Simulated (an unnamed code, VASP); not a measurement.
# How long does r²SCAN take for SrRu2?

The system is a crystal of composition SrRu2. A run at the r²SCAN level (6 atoms, 6×6×6 k mesh) needed 8.2 min in VASP, with 1 MPI rank on an AMD EPYC 7R13 (Zen 3).

Starting cell: 6 atoms, space group Fd-3m, edges of 5.507 Å, angles of 60°, 19.68 Å³ per atom. Relaxation of cell and atoms, computed with the unnamed code. Settings: plane waves to 420 eV with PAW; an 8×8×8 k mesh; no spin polarisation; PBE. Result: relaxed volume 19.39 Å³/atom, no gap.

Another cell: 6 atoms, space group Fd-3m, edges of 5.601 Å, angles of 60°, 20.71 Å³ per atom. Single point, computed with VASP 6.6.1. Settings: plane waves to 550 eV with PAW (Ru_pv, Sr_sv); a 6×6×6 k mesh; no spin polarisation. r²SCAN took 8.2 min with 1 MPI rank on an AMD EPYC 7R13 (Zen 3). Result: no gap, pressure −8.5 GPa.

The time of r²SCAN includes a first step with PBE, which took 2.3 min. A busy host probably lengthened the run of r²SCAN.

Each step of the r²SCAN run was launched with `mpirun -np 1 vasp_std > vasp.out`.

Each time is the wall time of a single run on a host shared with other jobs, which makes it rough. The unnamed code was a development build of December 2026. Results belong to these settings; their convergence is not shown here.
